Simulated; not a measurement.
# What PBE and r²SCAN cost for Ta6C2

The system is a slab of composition Ta6C2. A relaxation of the atoms at the r²SCAN level (8 atoms, 12×12×1 k mesh) took 3.2 min, on 1 thread of an Intel Xeon Platinum 8488C (Sapphire Rapids). Every run below took under five minutes.

Starting cell: 8 atoms, edges of 3.110, 3.110 and 27.321 Å, angles of 90°, 90° and 120°. Relaxation of the atoms, run with an electronic-structure code. Further output: fields on a grid. Settings: plane waves to 500 eV with PAW; a 12×12×1 k mesh; no spin polarisation. r²SCAN took 3.2 min on 1 thread of an Intel Xeon Platinum 8488C (Sapphire Rapids). Result: no gap.

Another structure of this composition, at the start: 8 atoms, edges of 3.122, 3.122 and 27.375 Å, angles of 90°, 90° and 120°. Relaxation of the atoms, run with an electronic-structure code. Settings: plane waves to 420 eV with PAW; a 12×12×1 k mesh; no spin polarisation. PBE took 61 s on 2 threads of an Arm Neoverse V1. Result: no gap.

The r²SCAN run was launched with `dft run input.yaml --threads 1 --pin off --max-ram 2560MiB --backend cpu --events-out ev --progress --plain --runs-dir out`.

Each time is the wall time of a single run on a shared host, where other jobs can slow it. The times of the program are those of a development build of December 2026. Results belong to these settings; their convergence is not shown here.
